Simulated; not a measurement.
# C3H6O3P2Ru at 3 levels of theory: results, times and hardware

C3H6O3P2Ru has 15 atoms, and is taken here with a charge of +1 and with spin multiplicity 2. A run at the PBE0-D4/def2-TZVP level (336 basis functions) finished in 15 s, on one NVIDIA H100 GPU and 2 threads of an AMD EPYC 7R13 (Zen 3). Every run below took under a minute.

Neighbour distances: Ru–P 2.32 to 2.33 Å, Ru–C 1.92 Å, C–O 1.17 Å, P–H 1.43 Å. Single points, run with an electronic-structure code. Settings: def2-TZVP (336 functions); unrestricted; no search from other starts; core potential. Each run used one NVIDIA H100 GPU and 2 threads of an AMD EPYC 7R13 (Zen 3).

| Method | Energy (hartree) | Wall time | Notes |
| --- | --- | --- | --- |
| PBE-D4 | −1120.59639 | 9.0 s | started from an earlier run |
| r²SCAN-D4 | −1121.05486 | 9.0 s | started from an earlier run |
| PBE0-D4 | −1120.57627 | 15 s |  |

No ratio to PBE-D4 is drawn for r²SCAN-D4 or PBE0-D4, because of different settings or a start from an earlier run.

The PBE0-D4 run was launched with `dft run in.yaml --threads 2 --pin off --events-out ev --progress --plain --max-ram 32768MiB --backend cuda --devices 0, --max-vram 18GiB`.

Each time is the wall time of a single run on a shared host, where other jobs can slow it. Other jobs may have used the GPU too. The program was a development build of December 2026, and later builds may differ in speed. Results belong to these settings; their convergence is not shown here.
